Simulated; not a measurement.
# How long does r²SCAN take for GaPNHF?

GaPNHF has 5 atoms, and is taken here with a charge of −1 and with spin multiplicity 1. A run at the r²SCAN-D4/def2-SVPD level (113 basis functions) needed 2.1 s, on 2 threads of an Arm Neoverse V1.

Neighbour distances include: Ga–P 2.85 Å, Ga–F 1.95 Å, Ga–N 2.27 Å, P–N 1.60 Å. Single points, run with an electronic-structure code. Hardware for each run: 2 threads of an Arm Neoverse V1.
- r²SCAN-D4 (def2-SVPD, 113 functions; no search from other starts): 2.1 s; energy −2420.90076 hartree
- HF (STO-3G, 38 functions): 0.56 s; energy −2389.87675 hartree

No ratio is drawn from the two times, since the runs differ in settings.

The r²SCAN-D4/def2-SVPD run was launched with `dft run input.yaml --threads 2 --pin off --max-ram 4350MiB --events-out events.jsonl --progress --plain --runs-dir runs`.

Times are wall-clock times, each measured once on a host shared with other jobs, which makes it rough. The times of the program are those of a development build of December 2026. Unless noted, its times include a search for a lower state from other starts. Results belong to these settings; their convergence is not shown here.
